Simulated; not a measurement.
# How long does PBE0 take for Si2H5OF?

Si2H5OF has 9 atoms, and is taken here as neutral and with spin multiplicity 1. A geometry optimisation at the PBE0/def2-SVP level (89 basis functions) took 28 s, on 2 threads of an Arm Neoverse V1. Every run below took under a minute.

Neighbour distances at the start: Si–F 1.65 Å, Si–O 1.69 Å, Si–H 1.49 to 1.54 Å, O–H 0.98 Å. No bond of normal length joins SiHF and SiH4O, which come within 2.67 Å. Geometry optimisation, computed with an electronic-structure code. Settings: def2-SVP (89 functions). PBE0 took 28 s on 2 threads of an Arm Neoverse V1. Result: energy −756.34464 hartree, dipole 4.12 D.

Neighbour distances at the start: Si–F 1.64 Å, Si–O 1.70 Å, Si–H 1.49 to 1.57 Å, O–H 0.99 Å. No bond of normal length joins SiHF and SiH4O, which come within 2.67 Å. Geometry optimisation, computed with an electronic-structure code. Settings: 6-31G* (78 functions). PBE-D4 took 32 s on 1 thread of an Arm Neoverse V2. Result: energy −756.56487 hartree, dipole 3.67 D.

The PBE0/def2-SVP run was launched with `dft run input.yaml --threads 2 --pin off --max-ram 3072MiB --backend cpu --events-out ev --progress --plain --runs-dir out`.

Times are wall-clock times, each measured once on a host shared with other jobs, which makes it rough. The times of the program are those of a development build of December 2026. Unless noted, its times include a search for a lower state from other starts. The results hold for the settings shown, and need not be converged.
